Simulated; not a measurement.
# Timings for C2H6BN: wPBEh and PBE0-DH

C2H6BN has 10 atoms, and is taken here with a charge of −1 and with spin multiplicity 2. A run at the PBE0-DH/ANO-RCC-VTZP level (204 basis functions) finished in 23 s, on 2 threads of an Arm Neoverse V1. Every run below took under a minute.

Neighbour distances: C–N 1.26 to 1.44 Å, B–C 1.55 Å, C–H 1.09 to 1.11 Å, B–H 1.19 to 1.20 Å. Single points, run with an electronic-structure code. Settings: ANO-RCC-VTZP (204 functions). Each run used 2 threads of an Arm Neoverse V1.
- wPBEh (restricted open-shell): 43 s; energy −159.29173 hartree
- PBE0-DH (4 frozen orbitals; unrestricted; density fitting): 23 s; energy −159.27978 hartree

No ratio is drawn from the two times, since the runs differ in settings.

The PBE0-DH run was launched with `dft run in.yaml --threads 2 --pin off --events-out ev --progress --plain --max-ram 4352MiB`.

Each time is the wall time of a single run on a shared host, where other jobs can slow it. The times of the program are those of a development build of December 2026. Unless noted, its times include a search for a lower state from other starts. The results hold for the settings shown, and need not be converged.
